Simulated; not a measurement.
How long does CCSD(T) take for C5H6ClN?

C5H6ClN (SMILES N#CC1CCC1Cl) has 13 atoms, and is taken here as neutral and with spin multiplicity 1. A run at the CCSD(T)/def2-SVP level (132 basis functions) needed 34 s, on 2 threads of an Arm Neoverse V1. Every run below took under a minute.

Neighbour distances: C–Cl 1.78 Å, C–N 1.17 Å, C–C 1.46 to 1.57 Å, C–H 1.11 Å. Single points, run with an electronic-structure code. Hardware for each run: 2 threads of an Arm Neoverse V1.

Method   Basis                       Energy (hartree)  Correlation energy (hartree)  Wall time  Notes
MP2      def2-TZVPP (312 functions)  −708.04088        −1.19809                      14 s       11 frozen orbitals
CCSD(T)  def2-SVP (132 functions)    −707.46574        −1.05728                      34 s       11 frozen orbitals

No ratio is drawn from the two times, since the runs differ in settings.

Another geometry was used too. Neighbour distances: C–Cl 1.78 Å, C–N 1.14 Å, C–C 1.44 to 1.55 Å, C–H 1.09 Å. Single point, run with an electronic-structure code. Settings: def2-SVP (132 functions); no search from other starts. r²SCAN-D4 took 3.3 s on 2 threads of an Arm Neoverse V1. Result: energy −708.54210 hartree, HOMO–LUMO gap 7.12 eV.

The CCSD(T)/def2-SVP run was launched with:
    dft run input.yaml --threads 2 --pin off --max-ram 5220MiB --events-out events.jsonl --progress --plain --runs-dir runs

Times are wall-clock times, each measured once on a shared host, where other jobs can slow it. The program was a development build of December 2026, and later builds may differ in speed. Unless noted, its times include a search for a lower state from other starts. Results belong to these settings; their convergence is not shown here.
